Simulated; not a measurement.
# The cost of calculations on Zr3Pb4O10

The system is a slab of composition Zr3Pb4O10. A run at the HSE06 level (17 atoms, 6×6×1 k mesh) took 2.0 min, on 4 threads of an Intel Xeon 6975P-C (Granite Rapids).

Cell: 17 atoms, edges of 4.141, 4.141 and 26.423 Å, angles of 90°. Single points, run with an electronic-structure code. Settings: plane waves to 420 eV with PAW (an earlier set); no spin polarisation. Each one ran with 4 threads of an Intel Xeon 6975P-C (Granite Rapids).

| Method | k mesh | Gap (eV) | Largest force (eV/Å) | Wall time | Notes |
| --- | --- | --- | --- | --- | --- |
| PBEsol | 10×10×1 | 1.77 | 0.007 | 17 s | also forces |
| HSE06 | 6×6×1 | 2.76 | – | 2.0 min | also fields on a grid |

No ratio is drawn from the two times, since the runs differ in settings.

Another structure of this composition, at the start: 17 atoms, edges of 4.148, 4.148 and 26.444 Å, angles of 90°. Relaxation of the atoms, computed with an electronic-structure code. Settings: plane waves to 500 eV with PAW (an earlier set); a 5×5×1 k mesh; no spin polarisation. r²SCAN+rVV10 took 2.9 min on 4 threads of an Intel Xeon Platinum 8259CL (Cascade Lake). Result: gap 2.28 eV.

The HSE06 run was launched with `dft run input.yaml --threads 4 --pin off --max-ram 10240MiB --backend cpu --events-out ev --progress --plain --runs-dir out`.

Each time is the wall time of a single run on a host shared with other jobs, which makes it rough. The times of the program are those of a development build of December 2026. Gaps lie between the cell's highest filled and lowest empty level on the k mesh. Results belong to these settings; their convergence is not shown here.
